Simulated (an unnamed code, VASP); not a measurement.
# Timings for Ta4C4: r²SCAN

The system is a slab of composition Ta4C4. A relaxation of the atoms at the r²SCAN level (8 atoms, 12×12×1 k mesh) took 77 s in the unnamed code, on 4 threads of an Intel Xeon Platinum 8488C (Sapphire Rapids).

Starting cell: 8 atoms, edges of 3.155, 3.155 and 20.694 Å, angles of 90°. Relaxation of the atoms, computed with the unnamed code. Further output: fields on a grid. Settings: plane waves to 500 eV with PAW (an earlier set); a 12×12×1 k mesh; no spin polarisation. r²SCAN took 77 s on 4 threads of an Intel Xeon Platinum 8488C (Sapphire Rapids). Result: no gap.

Another structure of this composition, at the start: 8 atoms, edges of 3.164, 3.164 and 24.043 Å, angles of 90°, 90° and 120°. Relaxation of the atoms, run with VASP 6.6.1. Settings: plane waves to 520 eV with PAW (C, Ta_pv); a 12×12×1 k mesh; no spin polarisation; PBE. Result: no gap.

The r²SCAN run was launched with `dft run input.yaml --threads 4 --pin off --max-ram 10240MiB --backend cpu --events-out ev --progress --plain --runs-dir out`.

Times are wall-clock times, each measured once on a shared host, where other jobs can slow it. The times of the unnamed code are those of a development build of December 2026. The results hold for the settings shown, and need not be converged.
